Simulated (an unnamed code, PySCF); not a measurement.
# How long does CCSD(T) take for C7H7BO?

C7H7BO (SMILES Bc1cc2c(o1)C=CC2) has 16 atoms, and is taken here as neutral and with spin multiplicity 1. A run at the CCSD(T)/def2-SVP level (161 basis functions) needed 57 s in the unnamed code, on 4 threads of an Arm Neoverse V1.

Neighbour distances include: C–O 1.32 to 1.41 Å, C–C 1.36 to 1.52 Å, B–C 1.51 Å, C–H 1.09 to 1.11 Å. Single points, run with the unnamed code. Each run used 4 threads of an Arm Neoverse V1.
- MP2 (def2-TZVPP, 377 functions; 9 frozen orbitals): 15 s; energy −370.20243 hartree, correlation energy −1.43351 hartree
- CCSD(T) (def2-SVP, 161 functions; 9 frozen orbitals): 57 s; energy −369.63873 hartree, correlation energy −1.27948 hartree

No cost ratio is given, since the runs differ in settings.

Another geometry was used too. Neighbour distances include: C–O 1.32 to 1.38 Å, C–C 1.35 to 1.51 Å, B–C 1.51 Å, C–H 1.07 to 1.09 Å. NMR calculation with field gradients and a triplet excitation, computed with PySCF 2.14.0 (with in-house routines). Settings: pcSseg-1 (188 functions); density fitting; PBE0. Result: mean C shielding 50.0 ppm, mean H shielding 25.82 ppm, HOMO–LUMO gap 4.42 eV.

Neighbour distances include: C–O 1.32 to 1.38 Å, C–C 1.35 to 1.51 Å, B–C 1.51 Å, C–H 1.07 to 1.09 Å. Single point, run with the unnamed code. Settings: def2-SVP (161 functions); no search from other starts. r²SCAN-D4 took 2.5 s on 4 threads of an Arm Neoverse V1. Result: energy −370.48888 hartree.

The CCSD(T)/def2-SVP run was launched with `dft run input.yaml --threads 4 --pin off --max-ram 7830MiB --events-out events.jsonl --progress --plain --runs-dir runs`.

Each time is the wall time of a single run on a host shared with other jobs, which makes it rough. The times of the unnamed code are those of a development build of December 2026. Unless noted, its times include a search for a lower state from other starts. Results belong to these settings; their convergence is not shown here.
